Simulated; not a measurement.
# In31P32 at 2 levels of theory: results, times and hardware

The system is a supercell of composition In31P32. A run at the HSE06 level (63 atoms, 1×1×1 shifted k mesh) took 91 s, on one NVIDIA GB300 GPU and 8 threads of an Arm Neoverse V2. Every run below took under five minutes.

Cell: 63 atoms, edges of 11.756 Å, angles of 90°, 25.79 Å³ per atom. Single point with forces, populations and analysis of states, run with an electronic-structure code. Settings: plane waves to 420 eV with PAW; a 1×1×1 shifted k mesh; spin-polarised; symmetry off. HSE06 took 91 s on one NVIDIA GB300 GPU and 8 threads of an Arm Neoverse V2. Result: largest force 0.215 eV/Å.

At one k point in this cell, the results of HSE06 may be off.

Starting cell: 63 atoms, edges of 11.756 Å, angles of 90°, 25.79 Å³ per atom. Its atoms' positions may differ from those above. Relaxation of the atoms, computed with an electronic-structure code. Further output: populations. Settings: plane waves to 420 eV with PAW; a 1×1×1 shifted k mesh; spin-polarised; symmetry off. PBEsol took 14 s on one NVIDIA H100 GPU and 4 threads of an AMD EPYC 7R13 (Zen 3). Result: no gap, net moment 1.00 μB.

The HSE06 run was launched with `dft run in.yaml --threads 8 --pin off --max-ram 118750MiB --runs-dir r --events-out ev --progress --plain --backend cuda --devices 0,`.

Times are wall-clock times, each measured once on a host shared with other jobs, which makes it rough. Other jobs may have used the GPU too. The times of the program are those of a development build of December 2026. With spin, its times can include a search for a lower state. The 1×1×1 mesh is coarse, and a denser one would cost more. Results belong to these settings; their convergence is not shown here.
